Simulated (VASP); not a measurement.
Timings for SnP3: PBE and r²SCAN

The system is a crystal of composition SnP3. A relaxation of cell and atoms at the r²SCAN level (8 atoms, 3×3×4 k mesh) took 50 min in VASP, with 1 MPI rank on an Intel Xeon (Emerald Rapids).

Starting cell: 8 atoms, space group P6_3/mmc, edges of 6.211, 6.211 and 4.985 Å, angles of 90°, 90° and 120°, 20.82 Å³ per atom. Relaxation of cell and atoms, run with VASP 6.6.1. Settings: plane waves to 550 eV with PAW (P, Sn_d); a 3×3×4 k mesh; no spin polarisation. r²SCAN took 50 min with 1 MPI rank on an Intel Xeon (Emerald Rapids). Result: relaxed volume 18.75 Å³/atom, no gap.

The time of r²SCAN includes a first relaxation with PBE, which took 7.2 min.

Another cell: 8 atoms, space group P6_3/mmc, edges of 7.317, 7.317 and 3.302 Å, angles of 90°, 90° and 120°, 19.14 Å³ per atom. Single point with forces and stress, computed with VASP 6.6.1. Settings: plane waves to 520 eV with PAW (P, Sn_d); a 6×6×10 k mesh; no spin polarisation. PBE took 5.8 min with 1 MPI rank on an Intel Xeon Platinum 8488C (Sapphire Rapids). Result: no gap, pressure −0.1 GPa, largest force 0.013 eV/Å.

Each step of the r²SCAN run was launched with:
    mpirun -np 1 vasp_std > vasp.out

Each time is the wall time of a single run on a shared host, where other jobs can slow it. The results hold for the settings shown, and need not be converged.
